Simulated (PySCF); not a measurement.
The cost of calculations on C3H6BF2

C3H6BF2 (SMILES F[BH-](F)C1CC1) has 12 atoms, and is taken here with a charge of −1 and with spin multiplicity 1. A run at the ωB97X-D3(BJ)/ma-def2-SVP level (138 basis functions) needed 4.5 s in PySCF, on 1 thread of an Intel Xeon 6975P-C (Granite Rapids).

Neighbour distances include: B–F 1.44 Å, C–C 1.50 to 1.51 Å, B–C 1.63 Å, C–H 1.10 Å. Single point, computed with PySCF 2.14.0 (with in-house routines). Settings: ma-def2-SVP (138 functions); density fitting. ωB97X-D3(BJ) took 4.5 s on 1 thread of an Intel Xeon 6975P-C (Granite Rapids). Result: energy −342.45812 hartree, HOMO–LUMO gap 9.29 eV.

Another geometry was used too. Neighbour distances include: B–F 1.42 Å, C–C 1.50 Å, B–C 1.63 Å, C–H 1.10 Å. Single point, run with PySCF 2.14.0 (with in-house routines). Settings: ma-def2-SVP (138 functions); density fitting; continuum solvent, acetone. M06-2X took 19 s on 1 thread of an Intel Xeon at 2.7 GHz. Result: energy −342.30705 hartree, HOMO–LUMO gap 8.39 eV.

Each time is the wall time of a single run on a shared host, where other jobs can slow it. Results belong to these settings; their convergence is not shown here.
